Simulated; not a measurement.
# ZrGa11O18 at 3 levels of theory: results, times and hardware

The system is a supercell of composition ZrGa11O18 with a charge of +1 per cell. A run at the HSE06 level (30 atoms, 1×1×1 shifted k mesh) needed 19 s, on 8 threads of an AMD EPYC 7R43 (Zen 3), building on an earlier run. Every run below took under a minute.

Cell: 30 atoms, edges of 9.250, 5.877 and 6.416 Å, angles of 103.3°, 103.9° and 90°, 10.96 Å³ per atom. Single points with forces, run with an electronic-structure code. Settings: a 1×1×1 shifted k mesh; no spin polarisation. Hardware for each run: 8 threads of an AMD EPYC 7R43 (Zen 3).

| Method | Basis | Gap (eV) | Largest force (eV/Å) | Wall time | Notes |
| --- | --- | --- | --- | --- | --- |
| PBE | PAW (an earlier set), 550 eV | 4.27 | 0.026 | 3.1 s |  |
| r²SCAN | PAW (an earlier set), 500 eV | 4.89 | 0.273 | 4.2 s |  |
| HSE06 | PAW (an earlier set), 420 eV | 6.16 | 0.297 | 19 s | started from an earlier run; also populations and analysis of states |

No ratio to PBE is drawn for r²SCAN or HSE06, since the runs differ in settings. At one k point in this cell, the results of HSE06 may be off.

The HSE06 run was launched with `dft run input.yaml --threads 8 --pin off --max-ram 18841MiB --backend cpu --events-out ev --progress --plain --runs-dir out`.

Times are wall-clock times, each measured once on a host shared with other jobs, which makes it rough. The program was a development build of December 2026, and later builds may differ in speed. Gaps lie between the cell's highest filled and lowest empty level on the k mesh. The 1×1×1 mesh is coarse, and a denser one would cost more. Results belong to these settings; their convergence is not shown here.
